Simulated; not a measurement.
# Timings for BiH2Br: PBE, PBE0 and more

BiH2Br has 4 atoms, and is taken here as neutral and with spin multiplicity 3, which need not be its ground state. A run at the PBE0-D4/def2-TZVP level (110 basis functions) took 2.1 s, on 2 threads of an Intel Xeon 6975P-C (Granite Rapids). Every run below took under ten seconds.

Neighbour distances: Bi–Br 2.61 Å, Bi–H 1.80 Å. Single points, run with an electronic-structure code. Settings: def2-TZVP (110 functions); unrestricted; no search from other starts; core potential. Each run used 2 threads of an Intel Xeon 6975P-C (Granite Rapids).

| Method | Energy (hartree) | Wall time | Notes |
| --- | --- | --- | --- |
| PBE-D4 | −2789.52415 | 1.0 s | started from an earlier run |
| r²SCAN-D4 | −2789.96416 | 2.3 s | started from an earlier run |
| PBE0-D4 | −2789.58164 | 2.1 s |  |

No ratio to PBE-D4 is drawn for r²SCAN-D4 or PBE0-D4, because of different settings or a start from an earlier run.

The PBE0-D4 run was launched with `dft run in.yaml --threads 2 --pin off --events-out ev --progress --plain --max-ram 4352MiB`.

Each time is the wall time of a single run on a shared host, where other jobs can slow it. The times of the program are those of a development build of December 2026. The results hold for the settings shown, and need not be converged.
